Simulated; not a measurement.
Timings for C18H14OS2: PBE and PBE0

C18H14OS2 has 35 atoms, and is taken here with a charge of +1 and with spin multiplicity 2. A run at the PBE0-D4/def2-TZVP level (747 basis functions) finished in 16 s, on one NVIDIA H100 GPU and 2 threads of an AMD EPYC 7R13 (Zen 3). Every run below took under a minute.

Neighbour distances include: S–O 1.97 Å, C–S 1.77 to 1.97 Å, C–C 1.40 to 1.41 Å, O–H 0.98 Å. Single points, run with an electronic-structure code. Settings: def2-TZVP (747 functions); unrestricted; no search from other starts; density fitting. Each one ran with one NVIDIA H100 GPU and 2 threads of an AMD EPYC 7R13 (Zen 3).

Method   Energy (hartree)  Wall time  Notes
PBE-D4   −1564.66541       15 s       started from an earlier run
PBE0-D4  −1564.75466       16 s

No cost ratio is given, since the runs differ in settings.

The PBE0-D4 run was launched with:
    dft run in.yaml --threads 2 --pin off --events-out ev --progress --plain --max-ram 32768MiB --backend cuda --devices 0, --max-vram 18GiB

Times are wall-clock times, each measured once on a shared host, where other jobs can slow it. Other jobs may have used the GPU too. The times of the program are those of a development build of December 2026. The results hold for the settings shown, and need not be converged.
